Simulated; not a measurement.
# Timings for BSiHO: PBE, CCSD(T) and more

BSiHO has 4 atoms, and is taken here as neutral and with spin multiplicity 3, which need not be its ground state. A run at the CCSD(T)/def2-QZVPP level (214 basis functions) needed 5.0 min, on 4 threads of an Arm Neoverse V1.

Neighbour distances: Si–O 1.66 Å, B–O 1.30 Å, B–H 1.20 Å. The geometry need not be a minimum. Single points, run with an electronic-structure code.

| Method | Basis | Energy (hartree) | Correlation energy (hartree) | Wall time | Hardware | Notes |
| --- | --- | --- | --- | --- | --- | --- |
| PBE | cc-pVDZ (51 functions) | −389.83142 | – | 3.1 s | 1 thread, Arm Neoverse N1 | unrestricted |
| B97M-V | cc-pVDZ (51 functions) | −390.00680 | – | 12 s | 1 thread, Arm Neoverse N1 | unrestricted |
| r²SCAN | cc-pVDZ (51 functions) | −390.01685 | – | 8.0 s | 1 thread, Arm Neoverse N1 | unrestricted |
| HF | cc-pVDZ (51 functions) | −389.01827 | – | 1.7 s | 1 thread, Arm Neoverse N1 | unrestricted |
| B3LYP | cc-pVDZ (51 functions) | −390.11962 | – | 3.6 s | 1 thread, Arm Neoverse N1 | unrestricted |
| PBE0 | cc-pVDZ (51 functions) | −389.85485 | – | 3.9 s | 1 thread, Arm Neoverse N1 | unrestricted |
| ωB97M-V | cc-pVDZ (51 functions) | −390.03873 | – | 19 s | 1 thread, Arm Neoverse N1 | unrestricted |
| B2PLYP | cc-pVDZ (51 functions) | −389.87579 | – | 5.5 s | 1 thread, Arm Neoverse N1 | 7 frozen orbitals; unrestricted |
| MP2 | 6-31G (33 functions) | −389.13938 | −0.19418 | 2.1 s | 1 thread, Intel Xeon at 2.5 GHz | no frozen orbitals; unrestricted |
| RPA@PBE | cc-pVDZ (51 functions) | −389.51019 | −0.54209 | 5.5 s | 1 thread, Arm Neoverse N1 | 7 frozen orbitals; unrestricted |
| MRCISD+Q(4,4) | cc-pVDZ (51 functions) | −389.35026 | – | 7.0 s | 1 thread, Intel Xeon at 2.5 GHz | frozen core; restricted open-shell |
| CCSD(T) | cc-pVDZ (51 functions) | −389.36018 | −0.34191 | 17 s | 1 thread, Arm Neoverse N1 | 7 frozen orbitals; unrestricted |
| CCSD(T) | def2-TZVPP (118 functions) | −389.49228 | −0.42031 | 20 s | 1 × NVIDIA H100 + 2 threads, AMD EPYC 7R13 (Zen 3) | 7 frozen orbitals; unrestricted |
| CCSD(T) | def2-QZVPP (214 functions) | −389.53325 | −0.44747 | 5.0 min | 4 threads, Arm Neoverse V1 | 7 frozen orbitals; unrestricted |
| CCSDT(Q) | cc-pVDZ (51 functions) | −389.36279 | −0.34452 | 5.0 min | 1 thread, Arm Neoverse N1 | 7 frozen orbitals; unrestricted |

No ratio to PBE/cc-pVDZ is drawn for the higher levels, because of different hardware or settings or searches for a lower state. CCSDT(Q)/cc-pVDZ lies 2.61 millihartree below CCSD(T)/cc-pVDZ.

The CCSD(T)/def2-QZVPP run was launched with `dft run in.yaml --threads 4 --pin off --events-out ev --progress --plain --max-ram 9574MiB`.

Each time is the wall time of a single run on a shared host, where other jobs can slow it. Other jobs may have used the GPU too. The times of the program are those of a development build of December 2026. Unless noted, its times include a search for a lower state from other starts. The results hold for the settings shown, and need not be converged.
